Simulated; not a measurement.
# BGeH4 at 6 levels of theory: results, times and hardware

BGeH4 has 6 atoms, and is taken here as neutral and with spin multiplicity 2. A run at the CCSD(T)/def2-TZVPP level (135 basis functions) needed 39 s, on 2 threads of an Arm Neoverse V2. Every run below took under a minute.

Neighbour distances: B–Ge 2.03 Å, Ge–H 1.58 to 1.87 Å, B–H 1.19 to 1.31 Å. Single points, computed with an electronic-structure code. Settings: def2-TZVPP (135 functions); unrestricted. Hardware for each run: 2 threads of an Arm Neoverse V2.
- PBE-D4: 1.8 s; energy −2103.82447 hartree
- r²SCAN-D4: 4.3 s; energy −2104.15735 hartree
- B3LYP-D4: 2.2 s; energy −2104.24995 hartree
- PBE0-D4: 2.4 s; energy −2103.88544 hartree
- ωB97M-V: 8.5 s; energy −2104.03873 hartree
- CCSD(T) (10 frozen orbitals): 39 s; energy −2102.70731 hartree, correlation energy −0.39936 hartree

No ratio to PBE-D4 is drawn for the higher levels, because of different settings or searches for a lower state.

The CCSD(T) run was launched with `dft run in.yaml --threads 2 --pin off --events-out ev --progress --plain --max-ram 4352MiB`.

Each time is the wall time of a single run on a shared host, where other jobs can slow it. The times of the program are those of a development build of December 2026. Unless noted, its times include a search for a lower state from other starts. The results hold for the settings shown, and need not be converged.
